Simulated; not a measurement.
# Timings for Si2H6F: PBE, CCSD(T) and more

Si2H6F has 9 atoms, and is taken here as neutral and with spin multiplicity 2. A run at the CCSD(T)/def2-TZVPP level (199 basis functions) took 2.1 min, on 4 threads of an Arm Neoverse V1. Every run below took under five minutes.

Neighbour distances: Si–F 1.61 Å, Si–H 1.48 to 1.49 Å. No bond of normal length joins SiH4 and SiH2F, which come within 3.05 Å. The geometry need not be a minimum. Single points, computed with an electronic-structure code. Settings: unrestricted. Each one ran with 4 threads of an Arm Neoverse V1.

| Method | Basis | Energy (hartree) | Correlation energy (hartree) | Wall time | Notes |
| --- | --- | --- | --- | --- | --- |
| BLYP-D4 | def2-TZVPP (199 functions) | −682.46397 | – | 2.1 s |  |
| PBE-D4 | def2-TZVPP (199 functions) | −682.06663 | – | 2.2 s |  |
| B97M-V | def2-TZVPP (199 functions) | −682.28787 | – | 9.0 s |  |
| r²SCAN-D4 | def2-TZVPP (199 functions) | −682.37869 | – | 4.6 s |  |
| HF | STO-3G (29 functions) | −672.65975 | – | 0.10 s |  |
| B3LYP-D4 | def2-TZVPP (199 functions) | −682.53851 | – | 3.0 s |  |
| PBE0-D4 | def2-TZVPP (199 functions) | −682.12993 | – | 3.2 s |  |
| ωB97M-V | def2-TZVPP (199 functions) | −682.38253 | – | 10 s |  |
| B2PLYP | def2-TZVPP (199 functions) | −682.17583 | – | 4.0 s | 11 frozen orbitals |
| MP2 | def2-QZVPP (377 functions) | −681.43206 | −0.54419 | 13 s | 11 frozen orbitals |
| RPA@PBE | def2-TZVPP (199 functions) | −681.72755 | −0.91358 | 3.9 s | 11 frozen orbitals |
| CCSD(T) | def2-TZVPP (199 functions) | −681.42790 | −0.56372 | 2.1 min | 11 frozen orbitals |

No ratio to PBE-D4/def2-TZVPP is drawn for the higher levels, because of different settings or searches for a lower state.

The CCSD(T)/def2-TZVPP run was launched with `dft run in.yaml --threads 4 --pin off --events-out ev --progress --plain --max-ram 9574MiB`.

Times are wall-clock times, each measured once on a shared host, where other jobs can slow it. The times of the program are those of a development build of December 2026. Unless noted, its times include a search for a lower state from other starts. The results hold for the settings shown, and need not be converged.
